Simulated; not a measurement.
# What r²SCAN and PBE0 cost for C2H5ISn

C2H5ISn has 9 atoms, and is taken here as neutral and with spin multiplicity 3, which need not be its ground state. A run at the PBE0/def2-TZVPD level (234 basis functions) needed 11 s, on 2 threads of an Intel Xeon Platinum 8488C (Sapphire Rapids).

Neighbour distances: Sn–I 2.76 Å, Sn–C 2.22 Å, C–C 1.53 Å, C–H 1.10 to 1.11 Å. Single point, computed with an electronic-structure code. Settings: def2-TZVPD (234 functions); unrestricted; core potential. PBE0 took 11 s on 2 threads of an Intel Xeon Platinum 8488C (Sapphire Rapids). Result: energy −591.16746 hartree.

Another geometry was used too. Neighbour distances: Sn–I 2.71 Å, Sn–C 2.29 Å, C–C 1.53 Å, C–H 1.09 to 1.10 Å. Single point, computed with an electronic-structure code. Settings: def2-SVP (105 functions); unrestricted; no search from other starts; core potential. r²SCAN-D4 took 2.6 s on 2 threads of an Intel Xeon Platinum 8488C (Sapphire Rapids). Result: energy −591.29129 hartree.

The PBE0/def2-TZVPD run was launched with `dft run input.yaml --threads 2 --pin off --max-ram 4350MiB --events-out events.jsonl --progress --plain --runs-dir runs`.

Times are wall-clock times, each measured once on a host shared with other jobs, which makes it rough. The program was a development build of December 2026, and later builds may differ in speed. Unless noted, its times include a search for a lower state from other starts. Results belong to these settings; their convergence is not shown here.
